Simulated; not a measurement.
# Timings for CuAl6: PBE and PBE0

CuAl6 has 7 atoms, and is taken here with a charge of −1 and with spin multiplicity 3, which need not be its ground state. A run at the PBE0-D4/def2-TZVPD level (306 basis functions) finished in 56 s, on 4 threads of an Arm Neoverse V2.

Neighbour distances: Cu–Al 2.45 to 2.46 Å, Al–Al 2.54 to 2.91 Å. Single points, computed with an electronic-structure code. Settings: def2-TZVPD (306 functions); unrestricted; no search from other starts. Hardware for each run: 4 threads of an Arm Neoverse V2.

| Method | Energy (hartree) | Wall time | Notes |
| --- | --- | --- | --- |
| PBE-D4 | −3094.24996 | 33 s | started from an earlier run |
| PBE0-D4 | −3094.34039 | 56 s |  |

No ratio is drawn from the two times, since the runs differ in settings. The highest filled level lies above zero in at least one run, where the extra charge is then held only by the finite basis.

The PBE0-D4 run was launched with `dft run in.yaml --threads 4 --pin off --events-out ev --progress --plain --max-ram 4787MiB`.

Times are wall-clock times, each measured once on a host shared with other jobs, which makes it rough. The times of the program are those of a development build of December 2026. Results belong to these settings; their convergence is not shown here.
